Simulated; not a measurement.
The cost of calculations on Au2Sn

Au2Sn has 3 atoms, and is taken here as neutral and with spin multiplicity 1. A run at the CCSD(T)/def2-TZVPP level (162 basis functions) needed 34 s, on 4 threads of an Arm Neoverse V2, building on an earlier run. Every run below took under a minute.

Neighbour distances: Au–Sn 2.58 Å. Single points, run with an electronic-structure code. Settings: no search from other starts; core potential; started from an earlier run. Each run used 4 threads of an Arm Neoverse V2.

Method     Basis                       Energy (hartree)  Correlation energy (hartree)  HOMO–LUMO gap (eV)  Wall time  Notes
PBE-D4     def2-TZVP (130 functions)   −485.95857        –                             1.86                1.1 s
revPBE-D4  def2-TZVP (130 functions)   −486.09867        –                             1.89                1.2 s
B97M-V     def2-TZVP (130 functions)   −485.82359        –                             1.73                5.5 s
r²SCAN-D4  def2-TZVP (130 functions)   −486.05960        –                             2.13                2.4 s
PBE0-D4    def2-TZVP (130 functions)   −485.85632        –                             3.22                1.6 s
ωB97X-V    def2-TZVP (130 functions)   −485.74069        –                             6.84                4.6 s
B2PLYP     def2-TZVP (130 functions)   −485.26311        –                             –                   3.0 s      4 frozen orbitals
MP2        def2-TZVP (130 functions)   −484.18308        −1.18768                      –                   1.4 s      4 frozen orbitals
RPA@PBE    def2-TZVP (130 functions)   −484.44428        −1.51619                      –                   3.1 s      4 frozen orbitals
CCSD(T)    def2-TZVPP (162 functions)  −484.51281        −1.51677                      –                   34 s       4 frozen orbitals

No ratio to PBE-D4/def2-TZVP is drawn for the higher levels, because of different settings or a start from an earlier run.

The CCSD(T)/def2-TZVPP run was launched with:
    dft run in.yaml --threads 4 --pin off --events-out ev --progress --plain --max-ram 3916MiB

Each time is the wall time of a single run on a host shared with other jobs, which makes it rough. The program was a development build of December 2026, and later builds may differ in speed. Results belong to these settings; their convergence is not shown here.
